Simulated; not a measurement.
How long does r²SCAN take for Be3Rh4Ag?

The system is a crystal of composition Be3Rh4Ag. A run at the r²SCAN level (8 atoms, 12×12×2 k mesh) took 41 s, on 1 thread of an Intel Xeon Platinum 8488C (Sapphire Rapids).

Cell: 8 atoms, space group P-6m2, edges of 2.754, 2.754 and 15.134 Å, angles of 90°, 90° and 120°, 12.42 Å³ per atom. Single points with forces and stress, run with an electronic-structure code. Settings: a 12×12×2 k mesh; no spin polarisation. Hardware for each run: 1 thread of an Intel Xeon Platinum 8488C (Sapphire Rapids).

Method  Basis        Gap (eV)  Pressure (GPa)  Largest force (eV/Å)  Wall time
PBE     PAW, 420 eV  none      0.1             0.019                 15 s
r²SCAN  PAW, 500 eV  none      −3.8            0.030                 41 s

No ratio is drawn from the two times, since the runs differ in settings.

The r²SCAN run was launched with:
    dft run input.yaml --threads 1 --pin off --max-ram 2560MiB --backend cpu --events-out ev --progress --plain --runs-dir out

Each time is the wall time of a single run on a host shared with other jobs, which makes it rough. The program was a development build of December 2026, and later builds may differ in speed. The results hold for the settings shown, and need not be converged.
